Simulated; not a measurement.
# What PBE and r²SCAN cost for ZrSi17N24

The system is a supercell of composition ZrSi17N24 with a charge of +1 per cell. A run at the r²SCAN level (42 atoms, 1×1×1 shifted k mesh) took 7.4 s, on 8 threads of an AMD EPYC 9R45 (Zen 5). Every run below took under ten seconds.

Cell: 42 atoms, edges of 7.663, 7.663 and 8.778 Å, angles of 90°, 90° and 120°, 10.63 Å³ per atom. Single points with forces, run with an electronic-structure code. Settings: spin-polarised; total moment held. Each run used 8 threads of an AMD EPYC 9R45 (Zen 5).

| Method | Basis | k mesh | Gap (eV) | Largest force (eV/Å) | Net moment (μB) | Wall time | Notes |
| --- | --- | --- | --- | --- | --- | --- | --- |
| PBE | PAW (an earlier set), 420 eV | 2×2×2 shifted | none | 0.447 | 1.00 | 6.7 s | started from an earlier run; also populations, field gradients and analysis of states |
| r²SCAN | PAW (an earlier set), 500 eV | 1×1×1 shifted | 0.08 | 0.220 | 1.00 | 7.4 s |  |

No ratio is drawn from the two times, since the runs differ in settings.

The r²SCAN run was launched with `dft run input.yaml --threads 8 --pin off --max-ram 18841MiB --backend cpu --events-out ev --progress --plain --runs-dir out`.

Each time is the wall time of a single run on a shared host, where other jobs can slow it. The program was a development build of December 2026, and later builds may differ in speed. With spin, its times can include a search for a lower state. Gaps lie between the cell's highest filled and lowest empty level on the k mesh. The 1×1×1 and 2×2×2 meshes are coarse, and a denser one would cost more. The results hold for the settings shown, and need not be converged.
